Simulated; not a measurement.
# What PBE and CCSD(T) cost for K2S

K2S has 3 atoms, and is taken here as neutral and with spin multiplicity 3, which need not be its ground state. A run at the CCSD(T)/def2-TZVPP level (108 basis functions) needed 8.5 s, on 4 threads of an Arm Neoverse V1, building on an earlier run. Every run below took under a minute.

Neighbour distances: K–S 3.00 Å. Single points, computed with an electronic-structure code. Settings: unrestricted; started from an earlier run. Each run used 4 threads of an Arm Neoverse V1.

| Method | Basis | Energy (hartree) | Correlation energy (hartree) | Wall time | Notes |
| --- | --- | --- | --- | --- | --- |
| LDA | def2-TZVP (103 functions) | −1593.20566 | – | 1.7 s | no search from other starts |
| PBE-D4 | def2-TZVP (103 functions) | −1597.44852 | – | 3.6 s | no search from other starts |
| B97M-V | def2-TZVP (103 functions) | −1597.65291 | – | 19 s | no search from other starts |
| r²SCAN-D4 | def2-TZVP (103 functions) | −1597.95314 | – | 10 s | no search from other starts |
| B3LYP-D4 | def2-TZVP (103 functions) | −1598.10593 | – | 6.0 s | no search from other starts |
| PBE0-D4 | def2-TZVP (103 functions) | −1597.57459 | – | 19 s |  |
| ωB97M-V | def2-TZVP (103 functions) | −1597.97171 | – | 29 s | no search from other starts |
| MP2 | def2-TZVP (103 functions) | −1596.34793 | −0.46599 | 2.6 s | 15 frozen orbitals; no search from other starts |
| RPA@PBE | def2-TZVP (103 functions) | −1596.64243 | −0.78437 | 3.9 s | 15 frozen orbitals; no search from other starts |
| CCSD(T) | def2-TZVPP (108 functions) | −1596.40692 | −0.52495 | 8.5 s | 15 frozen orbitals; no search from other starts |

No ratio to PBE-D4/def2-TZVP is drawn for the higher levels, because of different settings or a start from an earlier run. The T1 diagnostic reaches 0.060, so coupled cluster is less dependable here than usual.

The CCSD(T)/def2-TZVPP run was launched with `dft run in.yaml --threads 4 --pin off --events-out ev --progress --plain --max-ram 3916MiB`.

Times are wall-clock times, each measured once on a host shared with other jobs, which makes it rough. The times of the program are those of a development build of December 2026. Unless noted, its times include a search for a lower state from other starts. Results belong to these settings; their convergence is not shown here.
